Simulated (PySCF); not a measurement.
# What PBE and B3LYP cost for C4HBCl2

C4HBCl2 (SMILES C#CC#CB(Cl)Cl) has 8 atoms, and is taken here as neutral and with spin multiplicity 1. An NMR calculation at the B3LYP/pcSseg-2 level (280 basis functions) took 38 s in PySCF, on 1 thread of an Arm Neoverse V1. Every run below took under a minute.

Neighbour distances: B–Cl 1.75 Å, C–C 1.22 to 1.37 Å, B–C 1.51 Å, C–H 1.08 Å. NMR calculations, computed with PySCF 2.14.0 (with in-house routines). Settings: pcSseg-2 (280 functions); density fitting. Hardware for each run: 1 thread of an Arm Neoverse V1.

| Method | Mean C shielding (ppm) | Mean H shielding (ppm) | HOMO–LUMO gap (eV) | Wall time |
| --- | --- | --- | --- | --- |
| BLYP | 89.3 | 28.81 | 3.20 | 42 s |
| PBE | 91.5 | 28.63 | 3.20 | 43 s |
| B3LYP | 92.2 | 28.76 | 4.69 | 38 s |
| mPW1PW91 | 94.9 | 28.64 | 5.08 | 34 s |
| ωB97X-D | 96.1 | 28.70 | 8.51 | 52 s |

At the same numerical settings on the same kind of machine, B3LYP took about 0.88 times as long as PBE. A ratio under one can come from fewer iterations or a quieter host.

Times are wall-clock times, each measured once on a host shared with other jobs, which makes it rough. The results hold for the settings shown, and need not be converged.
